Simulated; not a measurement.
# How long does PBE0 take for C5H5Al?

C5H5Al (SMILES C#[C][Al]([CH3])[C]#C) has 11 atoms, and is taken here as neutral and with spin multiplicity 3, which need not be its ground state. A run at the PBE0/def2-SVPD level (164 basis functions) finished in 42 s, on 2 threads of an Arm Neoverse V1. Every run below took under a minute.

Neighbour distances: Al–C 1.91 to 1.94 Å, C–C 1.22 Å, C–H 1.08 to 1.10 Å. Single point, computed with an electronic-structure code. Settings: def2-SVPD (164 functions); unrestricted. PBE0 took 42 s on 2 threads of an Arm Neoverse V1. Result: energy −435.12982 hartree.

Another geometry was used too. Neighbour distances: Al–C 1.95 to 1.99 Å, C–C 1.21 Å, C–H 1.06 to 1.10 Å. Single point, computed with an electronic-structure code. Settings: def2-SVP (113 functions); unrestricted; no search from other starts. r²SCAN-D4 took 7.8 s on 2 threads of an Arm Neoverse V1. Result: energy −435.33137 hartree.

The PBE0/def2-SVPD run was launched with `dft run input.yaml --threads 2 --pin off --max-ram 4350MiB --events-out events.jsonl --progress --plain --runs-dir runs`.

Times are wall-clock times, each measured once on a shared host, where other jobs can slow it. The program was a development build of December 2026, and later builds may differ in speed. Unless noted, its times include a search for a lower state from other starts. The results hold for the settings shown, and need not be converged.
